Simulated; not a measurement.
SiH3Br: results and run times by method

SiH3Br has 5 atoms, and is taken here as neutral and with spin multiplicity 3, which need not be its ground state. A run at the CCSDT(Q)/cc-pVDZ level (60 basis functions) finished in 2.9 min, on 1 thread of an Arm Neoverse V1.

Neighbour distances: Si–Br 2.22 Å, Si–H 1.48 Å. Single points, run with an electronic-structure code. Settings: unrestricted. Hardware for each run: 1 thread of an Arm Neoverse V1.

Method    Basis                      Energy (hartree)  Correlation energy (hartree)  Wall time  Notes
PBE       cc-pVDZ (60 functions)     −2864.67815       –                             22 s
revPBE    cc-pVDZ (60 functions)     −2864.94136       –                             16 s
r²SCAN    cc-pVDZ (60 functions)     −2865.17198       –                             48 s
HF        cc-pVDZ (60 functions)     −2862.85132       –                             7.5 s
B3LYP     cc-pVDZ (60 functions)     −2865.26419       –                             19 s
PBE0      cc-pVDZ (60 functions)     −2864.79118       –                             16 s
ωB97M-V   cc-pVDZ (60 functions)     −2865.02708       –                             1.9 min
B2PLYP    cc-pVDZ (60 functions)     −2864.63732       –                             38 s       19 frozen orbitals
MP2       def2-mTZVP (67 functions)  −2863.17490       −0.29218                      16 s       14 frozen orbitals; also forces
CCSD(T)   cc-pVDZ (60 functions)     −2863.10919       −0.25788                      38 s       19 frozen orbitals
CCSDT(Q)  cc-pVDZ (60 functions)     −2863.11094       −0.25962                      2.9 min    19 frozen orbitals

No ratio to PBE/cc-pVDZ is drawn for the higher levels, because of different settings or searches for a lower state. CCSDT(Q)/cc-pVDZ lies 1.75 millihartree below CCSD(T)/cc-pVDZ.

The CCSDT(Q)/cc-pVDZ run was launched with:
    dft run in.yaml --threads 1 --pin off --events-out ev --progress --plain --max-ram 2393MiB

Times are wall-clock times, each measured once on a host shared with other jobs, which makes it rough. The times of the program are those of a development build of December 2026. Unless noted, its times include a search for a lower state from other starts. Results belong to these settings; their convergence is not shown here.
